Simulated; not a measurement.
# CH4Si2 at 2 levels of theory: results, times and hardware

CH4Si2 (SMILES C1[SiH][SiH-]1) has 7 atoms, and is taken here with a charge of −1 and with spin multiplicity 2. A run at the r²SCAN-D4/def2-SVPD level (100 basis functions) finished in 2.7 s, on 2 threads of an Arm Neoverse V2. Every run below took under ten seconds.

Neighbour distances: Si–Si 2.26 Å, Si–C 1.92 Å, Si–H 1.53 Å, C–H 1.10 Å. Single points, run with an electronic-structure code. Settings: unrestricted. Each run used 2 threads of an Arm Neoverse V2.

| Method | Basis | Energy (hartree) | Wall time | Notes |
| --- | --- | --- | --- | --- |
| r²SCAN-D4 | def2-SVPD (100 functions) | −619.16139 | 2.7 s | no search from other starts |
| HF | STO-3G (27 functions) | −610.66564 | 0.10 s |  |

No ratio is drawn from the two times, since the runs differ in settings.

The r²SCAN-D4/def2-SVPD run was launched with `dft run input.yaml --threads 2 --pin off --max-ram 4350MiB --events-out events.jsonl --progress --plain --runs-dir runs`.

Each time is the wall time of a single run on a shared host, where other jobs can slow it. The times of the program are those of a development build of December 2026. Unless noted, its times include a search for a lower state from other starts. The results hold for the settings shown, and need not be converged.
